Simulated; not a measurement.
# C8H8O2RuS at 6 levels of theory: results, times and hardware

C8H8O2RuS has 20 atoms, and is taken here with a charge of +1 and with spin multiplicity 2. A run at the PBE0-D4/def2-TZVP level (435 basis functions) finished in 11 s, on one NVIDIA H100 GPU and 2 threads of an AMD EPYC 7R13 (Zen 3). Every run below took under a minute.

Neighbour distances include: Ru–S 2.42 Å, Ru–C 1.85 to 2.34 Å, C–O 1.16 Å, C–C 1.43 to 1.50 Å. Single points, run with an electronic-structure code. Settings: def2-TZVP (435 functions); unrestricted; no search from other starts; density fitting; core potential. Hardware for each run: one NVIDIA H100 GPU and 2 threads of an AMD EPYC 7R13 (Zen 3).
- BLYP-D4 (started from an earlier run): 7.0 s; energy −953.15587 hartree
- PBE-D4 (started from an earlier run): 7.5 s; energy −952.62180 hartree
- r²SCAN-D4 (started from an earlier run): 7.5 s; energy −953.05574 hartree
- BHLYP-D4 (started from an earlier run): 8.5 s; energy −952.85224 hartree
- LC-ωPBE (started from an earlier run): 8.0 s; energy −952.81795 hartree
- PBE0-D4: 11 s; energy −952.60013 hartree

No ratio to PBE-D4 is drawn for the higher levels, because of different settings or a start from an earlier run.

The PBE0-D4 run was launched with `dft run in.yaml --threads 2 --pin off --events-out ev --progress --plain --max-ram 32768MiB --backend cuda --devices 0, --max-vram 18GiB`.

Each time is the wall time of a single run on a host shared with other jobs, which makes it rough. Other jobs may have used the GPU too. The times of the program are those of a development build of December 2026. The results hold for the settings shown, and need not be converged.
